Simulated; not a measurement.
# The cost of calculations on C3H12AlSb

C3H12AlSb has 17 atoms, and is taken here with a charge of +1 and with spin multiplicity 2. A run at the CCSD(T)/def2-SVP level (146 basis functions) took 5.5 s, on one NVIDIA H100 GPU and 2 threads of an AMD EPYC 7R13 (Zen 3), building on an earlier run. Every run below took under a minute.

Neighbour distances: Al–Sb 2.78 Å, C–Sb 2.16 Å, Al–H 1.60 Å, C–H 1.10 Å. Single points, run with an electronic-structure code. Settings: unrestricted; no search from other starts; core potential.

| Method | Basis | Energy (hartree) | Correlation energy (hartree) | Wall time | Hardware | Notes |
| --- | --- | --- | --- | --- | --- | --- |
| PBE-D4 | def2-TZVP (252 functions) | −603.61213 | – | 12 s | 2 threads, AMD EPYC 7R13 (Zen 3) | started from an earlier run |
| PBE0-D4 | def2-TZVP (252 functions) | −603.66586 | – | 35 s | 2 threads, AMD EPYC 7R13 (Zen 3) |  |
| r²SCANh-D4 | def2-TZVP (252 functions) | −603.89280 | – | 46 s | 2 threads, AMD EPYC 7R13 (Zen 3) | started from an earlier run |
| CCSD(T) | def2-SVP (146 functions) | −601.98107 | −0.73467 | 5.5 s | 1 × NVIDIA H100 + 2 threads, AMD EPYC 7R13 (Zen 3) | 12 frozen orbitals; started from an earlier run |

No ratio to PBE-D4/def2-TZVP is drawn for PBE0-D4/def2-TZVP, r²SCANh-D4/def2-TZVP or CCSD(T)/def2-SVP, because of different hardware or settings or a start from an earlier run.

The CCSD(T)/def2-SVP run was launched with `dft run in.yaml --threads 2 --pin off --events-out ev --progress --plain --max-ram 32768MiB --backend cuda --devices 0, --max-vram 18GiB`.

Each time is the wall time of a single run on a host shared with other jobs, which makes it rough. Other jobs may have used the GPU too. The program was a development build of December 2026, and later builds may differ in speed. Results belong to these settings; their convergence is not shown here.
